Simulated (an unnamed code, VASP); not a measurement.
# What revPBE and r²SCAN0 cost for Y

The system is a crystal of composition Y. A run at the r²SCAN0 level (1 atom, 5×5×5 k mesh) needed 4.4 min in VASP, with 1 MPI rank on an AMD EPYC (Zen 5). Every run below took under five minutes.

Cell: 1 atom, space group Pm-3m, edges of 3.267 Å, angles of 90°, 34.86 Å³ per atom. Single points, run with VASP 6.6.1. Settings: no spin polarisation.

| Method | Basis | k mesh | Gap (eV) | Pressure (GPa) | Wall time | Hardware |
| --- | --- | --- | --- | --- | --- | --- |
| revPBE | PAW (Y_sv), 520 eV | 11×11×11 | none | 0.9 | 6.4 s | 1 MPI rank, Intel Xeon 6975P-C (Granite Rapids) |
| r²SCAN | PAW (Y_sv), 550 eV | 5×5×5 | none | −0.9 | 22 s | 1 MPI rank, AMD EPYC (Zen 5) |
| r²SCAN0 | PAW (Y_sv), 440 eV | 5×5×5 | none | −0.3 | 4.4 min | 1 MPI rank, AMD EPYC (Zen 5) |

No ratio to revPBE is drawn for r²SCAN or r²SCAN0, since the runs differ in hardware and settings. The times of r²SCAN and r²SCAN0 include a first step with PBE, which took 6.0 s and 3.8 s.

Starting cell: 2 atoms, space group Fd-3m, edges of 5.014 Å, angles of 60°, 44.57 Å³ per atom. Relaxations of cell and atoms, computed with the unnamed code. Settings: an 8×8×8 k mesh; no spin polarisation.

| Method | Basis | Relaxed volume (Å³/atom) | Gap (eV) | Notes |
| --- | --- | --- | --- | --- |
| RPBE | PAW (another set), 420 eV | 51.91 | none |  |
| r²SCAN | PAW (another set), 500 eV | 41.22 | none | also fields on a grid |

Each step of the r²SCAN0 run was launched with `mpirun -np 1 vasp_std > vasp.out`.

Each time is the wall time of a single run on a host shared with other jobs, which makes it rough. The results hold for the settings shown, and need not be converged.
